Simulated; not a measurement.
How long does CCSDT(Q) take for BGe2?

BGe2 has 3 atoms, and is taken here with a charge of +1 and with spin multiplicity 3, which need not be its ground state. A run at the CCSDT(Q)/cc-pVTZ level (116 basis functions) needed 20 s, on one NVIDIA H100 GPU and 2 threads of an AMD EPYC 7R13 (Zen 3). Every run below took under a minute.

Neighbour distances: B–Ge 2.03 Å. Single points, computed with an electronic-structure code. Settings: cc-pVTZ (116 functions); unrestricted.

Method    Energy (hartree)  Correlation energy (hartree)  Wall time  Hardware                                            Notes
PBE       −4177.87819       –                             4.3 s      1 × NVIDIA H100 + 2 threads, AMD EPYC 7R13 (Zen 3)
B97M-V    −4177.77012       –                             11 s       1 × NVIDIA H100 + 2 threads, AMD EPYC 7R13 (Zen 3)
r²SCAN    −4178.49465       –                             11 s       1 × NVIDIA H100 + 2 threads, AMD EPYC 7R13 (Zen 3)  also forces
HF        −4175.15415       –                             38 s       1 thread, AMD EPYC 7R13 (Zen 3)
B3LYP     −4178.63884       –                             3.4 s      1 × NVIDIA H100 + 2 threads, AMD EPYC 7R13 (Zen 3)
PBE0      −4177.97936       –                             4.0 s      1 × NVIDIA H100 + 2 threads, AMD EPYC 7R13 (Zen 3)  also forces
ωB97M-V   −4178.30371       –                             5.5 s      1 × NVIDIA H100 + 2 threads, AMD EPYC 7R13 (Zen 3)  also forces
B2PLYP    −4177.69317       –                             7.5 s      1 × NVIDIA H100 + 2 threads, AMD EPYC 7R13 (Zen 3)  29 frozen orbitals
RPA@PBE   −4175.52372       −0.42084                      7.5 s      1 × NVIDIA H100 + 2 threads, AMD EPYC 7R13 (Zen 3)  29 frozen orbitals
CCSD(T)   −4175.40234       −0.24819                      14 s       1 × NVIDIA H100 + 2 threads, AMD EPYC 7R13 (Zen 3)  29 frozen orbitals; also forces
CCSDT(Q)  −4175.40575       −0.25160                      20 s       1 × NVIDIA H100 + 2 threads, AMD EPYC 7R13 (Zen 3)  29 frozen orbitals

No ratio to PBE is drawn for the higher levels, because of different settings or searches for a lower state. CCSDT(Q) lies 3.41 millihartree below CCSD(T). A busy host probably lengthened the run of B2PLYP.

The CCSDT(Q) run was launched with:
    dft run in.yaml --threads 2 --pin off --events-out ev --progress --plain --max-ram 16896MiB --backend cuda --devices 0, --max-vram 18GiB

Each time is the wall time of a single run on a shared host, where other jobs can slow it. Other jobs may have used the GPU too. The program was a development build of December 2026, and later builds may differ in speed. Unless noted, its times include a search for a lower state from other starts. The results hold for the settings shown, and need not be converged.
